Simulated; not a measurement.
# Timings for CH5AlOSi: HF and r²SCAN

CH5AlOSi (SMILES [OH][AlH][CH]=[SiH2]) has 9 atoms, and is taken here as neutral and with spin multiplicity 1. A run at the r²SCAN-D4/def2-SVP level (89 basis functions) finished in 1.6 s, on 2 threads of an Arm Neoverse V1. Every run below took under ten seconds.

Neighbour distances include: Al–O 1.65 Å, Si–C 1.77 Å, Al–C 1.95 Å, Si–H 1.46 to 1.47 Å. Single points, computed with an electronic-structure code. Each run used 2 threads of an Arm Neoverse V1.
- r²SCAN-D4 (def2-SVP, 89 functions; no search from other starts): 1.6 s; energy −647.88081 hartree
- HF (STO-3G, 33 functions): 0.12 s; energy −638.67353 hartree

No cost ratio is given, since the runs differ in settings.

The r²SCAN-D4/def2-SVP run was launched with `dft run input.yaml --threads 2 --pin off --max-ram 4350MiB --events-out events.jsonl --progress --plain --runs-dir runs`.

Each time is the wall time of a single run on a shared host, where other jobs can slow it. The times of the program are those of a development build of December 2026. Unless noted, its times include a search for a lower state from other starts. Results belong to these settings; their convergence is not shown here.
